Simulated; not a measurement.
# How long does r²SCAN take for CeAu2Ge2?

The system is a crystal of composition CeAu2Ge2. A run at the r²SCAN level (5 atoms, 8×8×8 k mesh) finished in 3.3 min, on 4 threads of an Intel Xeon 6975P-C (Granite Rapids). Every run below took under five minutes.

Cell: 5 atoms, space group I4/mmm, edges of 6.075 Å, angles of 137.1°, 137.1° and 62.4°, 20.57 Å³ per atom. Single points with forces, stress and bands on a path, computed with an electronic-structure code. Settings: all-electron LAPW; an 8×8×8 k mesh; spin-polarised. Each one ran with 4 threads of an Intel Xeon 6975P-C (Granite Rapids).
- LDA: 1.7 min; no gap, pressure −6.0 GPa, net moment 0.79 μB
- PBEsol: 1.8 min; no gap, pressure −3.3 GPa, net moment 0.82 μB
- r²SCAN: 3.3 min; no gap, pressure 0.4 GPa, net moment 0.98 μB

No ratio to LDA is drawn for r²SCAN, because of possibly different states.

The r²SCAN run was launched with `dft run input.yaml --threads 4 --pin off --max-ram 14336MiB --backend cpu --events-out ev --progress --plain --runs-dir out`.

Times are wall-clock times, each measured once on a shared host, where other jobs can slow it. The program was a development build of December 2026, and later builds may differ in speed. With spin, its times can include a search for a lower state. Some runs may not have reached the lowest state. The results hold for the settings shown, and need not be converged.
